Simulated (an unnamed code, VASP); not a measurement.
BaZnAsF at 5 levels of theory: results, times and hardware

The system is a crystal of composition BaZnAsF. A run at the HSE06 level (8 atoms, 4×4×2 k mesh) finished in 2.0 min in the unnamed code, on 4 threads of an Arm Neoverse V1.

Cell: 8 atoms, space group P4/nmm, edges of 4.235, 4.235 and 9.557 Å, angles of 90°, 21.42 Å³ per atom. Single points with forces, stress and bands on a path, run with the unnamed code. Settings: no spin polarisation. Each one ran with 4 threads of an Arm Neoverse V1.

Method  Basis        k mesh  Gap (eV)  Pressure (GPa)  Largest force (eV/Å)  Wall time  Notes
PBE     PAW, 420 eV  6×6×4   0.26      1.5             0.249                 13 s       also fields on a grid
r²SCAN  PAW, 500 eV  6×6×4   0.59      0.0             0.001                 16 s       also fields on a grid
HSE06   PAW, 420 eV  4×4×2   1.02      0.7             0.127                 2.0 min
PBE0    PAW, 420 eV  4×4×2   1.67      0.5             0.117                 2.1 min

No ratio to PBE is drawn for r²SCAN, HSE06 or PBE0, since the runs differ in settings.

Starting cell: 8 atoms, space group P4/nmm, edges of 4.299, 4.299 and 9.622 Å, angles of 90°, 22.23 Å³ per atom. Relaxations of cell and atoms, computed with VASP 6.6.1. Settings: plane waves to 600 eV with PAW (As, Ba_sv, F, Zn); an 8×8×4 k mesh; no spin polarisation. Hardware for each run: 2 MPI ranks on an Intel Xeon Platinum 8488C (Sapphire Rapids).

Method  Relaxed volume (Å³/atom)  Gap (eV)
PBEsol  20.98                     0.21
r²SCAN  21.66                     0.57

The cell relaxes to 21.66 Å³ per atom with r²SCAN, against 20.98 with PBEsol.

The HSE06 run was launched with:
    dft run input.yaml --threads 4 --pin off --max-ram 5529MiB --backend cpu --events-out ev --progress --plain --runs-dir out

Each time is the wall time of a single run on a shared host, where other jobs can slow it. The unnamed code was a development build of December 2026, and later builds may differ in speed. Gaps are read on the k mesh, which can miss the band edges. Results belong to these settings; their convergence is not shown here.
